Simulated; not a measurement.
# The cost of calculations on CaGaPO

CaGaPO has 4 atoms, and is taken here as neutral and with spin multiplicity 1. A run at the r²SCAN-D4/def2-SVP level (88 basis functions) needed 5.1 s, on 2 threads of an Arm Neoverse N1.

Neighbour distances include: Ga–P 2.53 Å, Ga–O 1.90 Å, Ca–P 2.53 Å, Ca–O 3.02 Å. Single points, computed with an electronic-structure code. Each one ran with 2 threads of an Arm Neoverse N1.
- r²SCAN-D4 (def2-SVP, 88 functions; no search from other starts): 5.1 s; energy −3018.41190 hartree
- HF (STO-3G, 45 functions): 2.2 s; energy −2981.50343 hartree

No ratio is drawn from the two times, since the runs differ in settings.

The r²SCAN-D4/def2-SVP run was launched with `dft run input.yaml --threads 2 --pin off --max-ram 4350MiB --events-out events.jsonl --progress --plain --runs-dir runs`.

Each time is the wall time of a single run on a shared host, where other jobs can slow it. The times of the program are those of a development build of December 2026. Unless noted, its times include a search for a lower state from other starts. The results hold for the settings shown, and need not be converged.
